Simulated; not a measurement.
# ZnSi2H6O2: results and run times by method

ZnSi2H6O2 (SMILES [SiH3][O][Zn][O][SiH3]) has 11 atoms, and is taken here as neutral and with spin multiplicity 1. A run at the CCSD(T)/def2-TZVPP level (294 basis functions) finished in 12 s, on one NVIDIA H100 GPU and 2 threads of an AMD EPYC 7R13 (Zen 3). Every run below took under a minute.

Neighbour distances: Zn–O 1.75 Å, Si–O 1.63 Å, Si–H 1.49 Å. Single points, run with an electronic-structure code. Each one ran with one NVIDIA H100 GPU and 2 threads of an AMD EPYC 7R13 (Zen 3).

| Method | Basis | Energy (hartree) | Correlation energy (hartree) | HOMO–LUMO gap (eV) | Dipole (D) | Wall time | Notes |
| --- | --- | --- | --- | --- | --- | --- | --- |
| LDA | def2-TZVPP (294 functions) | −2506.30127 | – | 4.34 | – | 3.8 s |  |
| BLYP-D4 | def2-TZVPP (294 functions) | −2512.70363 | – | 4.43 | – | 5.5 s |  |
| B97M-V | def2-TZVPP (294 functions) | −2512.08663 | – | 4.91 | – | 6.0 s |  |
| r²SCAN-D4 | def2-TZVPP (294 functions) | −2512.49771 | – | 5.09 | 0.08 | 9.0 s | also forces |
| HSE06-D4 | def2-TZVPP (294 functions) | −2511.95720 | – | 6.07 | – | 4.6 s |  |
| LC-ωPBE | def2-TZVPP (294 functions) | −2512.14073 | – | 11.82 | – | 9.0 s |  |
| PBE0-D4 | def2-TZVPP (294 functions) | −2511.97952 | – | 6.84 | – | 4.8 s |  |
| B2PLYP | def2-TZVPP (294 functions) | −2512.02443 | – | – | – | 9.0 s | 21 frozen orbitals |
| MP2 | def2-QZVPP (534 functions) | −2510.50244 | −1.32210 | – | – | 8.0 s | 21 frozen orbitals |
| RPA@PBE | def2-TZVPP (294 functions) | −2510.85650 | −1.84872 | – | – | 15 s | 21 frozen orbitals |
| CCSD(T) | def2-TZVPP (294 functions) | −2510.36987 | −1.25999 | – | – | 12 s | 21 frozen orbitals |

No ratio to LDA/def2-TZVPP is drawn for the higher levels, because of different settings or a GPU on a shared host.

The CCSD(T)/def2-TZVPP run was launched with `dft run in.yaml --threads 2 --pin off --events-out ev --progress --plain --max-ram 32768MiB --backend cuda --devices 0, --max-vram 18GiB`.

Each time is the wall time of a single run on a host shared with other jobs, which makes it rough. Other jobs may have used the GPU too. The program was a development build of December 2026, and later builds may differ in speed. Unless noted, its times include a search for a lower state from other starts. The results hold for the settings shown, and need not be converged.
